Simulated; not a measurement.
How long does PBE0 take for C5H9O?

C5H9O (SMILES CCC=C(C)[O]) has 15 atoms, and is taken here as neutral and with spin multiplicity 2. A run at the PBE0-D4/def2-TZVP level (240 basis functions) needed 24 s, on 2 threads of an AMD EPYC (Zen 3). Every run below took under a minute.

Neighbour distances: C–O 1.23 Å, C–C 1.42 to 1.54 Å, C–H 1.08 to 1.09 Å. Single points, run with an electronic-structure code. Settings: unrestricted. Each run used 2 threads of an AMD EPYC (Zen 3).

Method     Basis                     Energy (hartree)  Wall time  Notes
r²SCAN-D4  def2-SVP (129 functions)  −270.76762        16 s       no search from other starts
HF         STO-3G (39 functions)     −266.08372        3.6 s

No cost ratio is given, since the runs differ in settings. ⟨S²⟩ of the unrestricted determinant reaches 1.05, against 0.75 for a pure spin state. A busy host probably lengthened the run of HF/STO-3G.

Another geometry was used too. Neighbour distances: C–O 1.23 Å, C–C 1.45 to 1.53 Å, C–H 1.10 to 1.11 Å. Single point, computed with an electronic-structure code. Settings: def2-TZVP (240 functions); unrestricted. PBE0-D4 took 24 s on 2 threads of an AMD EPYC (Zen 3). Result: energy −270.91829 hartree.

The PBE0-D4/def2-TZVP run was launched with:
    dft run input.yaml --threads 2 --pin off --max-ram 4350MiB --events-out events.jsonl --progress --plain --runs-dir runs

Times are wall-clock times, each measured once on a host shared with other jobs, which makes it rough. The times of the program are those of a development build of December 2026. Unless noted, its times include a search for a lower state from other starts. Results belong to these settings; their convergence is not shown here.
